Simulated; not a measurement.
# The cost of calculations on NaI

NaI has 2 atoms, and is taken here with a charge of −1 and with spin multiplicity 2. A run at the CCSD(T)/def2-QZVPPD level (144 basis functions) finished in 20 s, on 2 threads of an Intel Xeon 6975P-C (Granite Rapids).

Neighbour distances: Na–I 2.92 Å. Single points, computed with an electronic-structure code. Settings: unrestricted; core potential. Each one ran with 2 threads of an Intel Xeon 6975P-C (Granite Rapids).

| Method | Basis | Energy (hartree) | Correlation energy (hartree) | Wall time | Notes |
| --- | --- | --- | --- | --- | --- |
| LDA | def2-TZVPPD | −458.84346 | – | 0.80 s |  |
| PBE-D4 | def2-TZVPPD | −459.98005 | – | 3.0 s |  |
| r²SCAN-D4 | def2-TZVPPD | −460.19508 | – | 3.0 s |  |
| B3LYP-D4 | def2-TZVPPD | −460.22332 | – | 2.0 s |  |
| PBE0-D4 | def2-SVPD (53 functions) | −459.95660 | – | 1.4 s |  |
| ωB97M-V | def2-TZVPPD | −460.06930 | – | 6.5 s |  |
| B2PLYP | def2-TZVPPD | −459.87299 | – | 3.0 s | 5 frozen orbitals |
| CCSD(T) | def2-TZVPPD | −459.28654 | −0.65903 | 8.9 s | 5 frozen orbitals |
| CCSD(T) | def2-QZVPPD (144 functions) | −459.47890 | −0.84371 | 20 s | 5 frozen orbitals |

No ratio to PBE-D4/def2-TZVPPD is drawn for the higher levels, because of different settings or searches for a lower state.

The CCSD(T)/def2-QZVPPD run was launched with `dft run input.yaml --threads 2 --pin off --max-ram 5120MiB --backend cpu --events-out ev --progress --plain --runs-dir out`.

Times are wall-clock times, each measured once on a host shared with other jobs, which makes it rough. The program was a development build of December 2026, and later builds may differ in speed. Unless noted, its times include a search for a lower state from other starts. Results belong to these settings; their convergence is not shown here.
